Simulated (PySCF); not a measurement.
# How long does B3LYP take for C4H3BrN2Se?

C4H3BrN2Se (SMILES [SeH]c1ccnc(Br)n1) has 11 atoms, and is taken here as neutral and with spin multiplicity 1. A run at the B3LYP/def2-SVP level (163 basis functions) needed 11 s in PySCF, on 1 thread of an Arm Neoverse V2.

Neighbour distances include: C–Br 1.88 Å, C–Se 1.88 Å, C–N 1.31 to 1.33 Å, C–C 1.38 to 1.40 Å. NMR calculation, computed with PySCF 2.14.0 (with in-house routines). Settings: pcSseg-1 (199 functions); density fitting; continuum solvent, benzene. WP04 took 28 s on 1 thread of an Arm Neoverse V2. Result: mean C shielding 9.7 ppm, mean H shielding 25.66 ppm, HOMO–LUMO gap 4.60 eV.

The geometry is the same as above. Single point, computed with PySCF 2.14.0 (with in-house routines). Settings: def2-SVP (163 functions); density fitting; continuum solvent, benzene. B3LYP took 11 s on 1 thread of an Arm Neoverse V2. Result: energy −5238.69180 hartree, HOMO–LUMO gap 5.23 eV, dipole 4.57 D.

Each time is the wall time of a single run on a host shared with other jobs, which makes it rough. Results belong to these settings; their convergence is not shown here.
